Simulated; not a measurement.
# C2H9NO2Si at 3 levels of theory: results, times and hardware

C2H9NO2Si (SMILES CCO[SiH](N)O) has 15 atoms, and is taken here as neutral and with spin multiplicity 1. A run at the CCSD(T)/def2-SVP level (133 basis functions) needed 12 s, on 4 threads of an Intel Xeon Platinum 8488C (Sapphire Rapids).

Neighbour distances include: Si–O 1.66 Å, Si–N 1.72 Å, C–O 1.42 Å, C–C 1.52 Å. Single points, computed with an electronic-structure code. Each run used 4 threads of an Intel Xeon Platinum 8488C (Sapphire Rapids).

| Method | Basis | Energy (hartree) | Correlation energy (hartree) | Wall time | Notes |
| --- | --- | --- | --- | --- | --- |
| MP2 | def2-TZVPP (323 functions) | −575.52121 | −1.16294 | 6.0 s | 10 frozen orbitals |
| CCSD(T) | def2-SVP (133 functions) | −574.90238 | −1.00425 | 12 s | 10 frozen orbitals |

No cost ratio is given, since the runs differ in settings.

Another geometry was used too. Neighbour distances include: Si–O 1.62 to 1.63 Å, Si–N 1.72 Å, C–O 1.40 Å, C–C 1.52 Å. Single point, computed with an electronic-structure code. Settings: def2-SVP (133 functions); no search from other starts. r²SCAN-D4 took 1.2 s on 4 threads of an Intel Xeon Platinum 8488C (Sapphire Rapids). Result: energy −575.94155 hartree.

The CCSD(T)/def2-SVP run was launched with `dft run input.yaml --threads 4 --pin off --max-ram 7830MiB --events-out events.jsonl --progress --plain --runs-dir runs`.

Each time is the wall time of a single run on a host shared with other jobs, which makes it rough. The program was a development build of December 2026, and later builds may differ in speed. Unless noted, its times include a search for a lower state from other starts. Results belong to these settings; their convergence is not shown here.
